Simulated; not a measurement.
What HF and r²SCAN cost for C2H8BSi

C2H8BSi has 12 atoms, and is taken here as neutral and with spin multiplicity 2. A run at the r²SCAN-D4/def2-SVP level (100 basis functions) finished in 3.0 s, on 2 threads of an Arm Neoverse V2.

Neighbour distances include: Si–C 1.88 Å, C–C 1.44 Å, B–C 1.67 to 1.72 Å, Si–H 1.46 to 1.47 Å. Single points, computed with an electronic-structure code. Settings: unrestricted. Each run used 2 threads of an Arm Neoverse V2.

Method     Basis                     Energy (hartree)  Wall time  Notes
r²SCAN-D4  def2-SVP (100 functions)  −395.01699        3.0 s      no search from other starts
HF         STO-3G (32 functions)     −389.36542        0.16 s

No ratio is drawn from the two times, since the runs differ in settings.

The r²SCAN-D4/def2-SVP run was launched with:
    dft run input.yaml --threads 2 --pin off --max-ram 4350MiB --events-out events.jsonl --progress --plain --runs-dir runs

Each time is the wall time of a single run on a shared host, where other jobs can slow it. The times of the program are those of a development build of December 2026. Unless noted, its times include a search for a lower state from other starts. The results hold for the settings shown, and need not be converged.
